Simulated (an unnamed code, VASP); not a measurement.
The cost of calculations on Ge3Si5

The system is a periodic cell of composition Ge3Si5. A run at the HSE06 level (64 atoms, 1×1×1 k mesh) took 4.8 min in the unnamed code, on 7 threads of an Arm Neoverse V2.

Cell: 64 atoms, space group P1, edges of 11.024 Å, angles of 90°, 20.93 Å³ per atom. Single point with forces, populations and analysis of states, computed with the unnamed code. Settings: plane waves to 420 eV with PAW; a 1×1×1 k mesh; no spin polarisation. HSE06 took 4.8 min on 7 threads of an Arm Neoverse V2. Result: gap 1.16 eV, largest force 0.122 eV/Å.

The cell is the same as above. Single point with forces and stress, computed with VASP 6.6.1. Settings: plane waves to 550 eV with PAW (Ge_d, Si); a 1×1×1 shifted k mesh; no spin polarisation; symmetry off; PBEsol. Result: gap 1.03 eV, pressure 0.0 GPa, largest force 0.034 eV/Å.

Times are wall-clock times, each measured once on a host shared with other jobs, which makes it rough. The times of the unnamed code are those of a development build of December 2026. Gaps are read on the k mesh, which can miss the band edges. The results hold for the settings shown, and need not be converged.
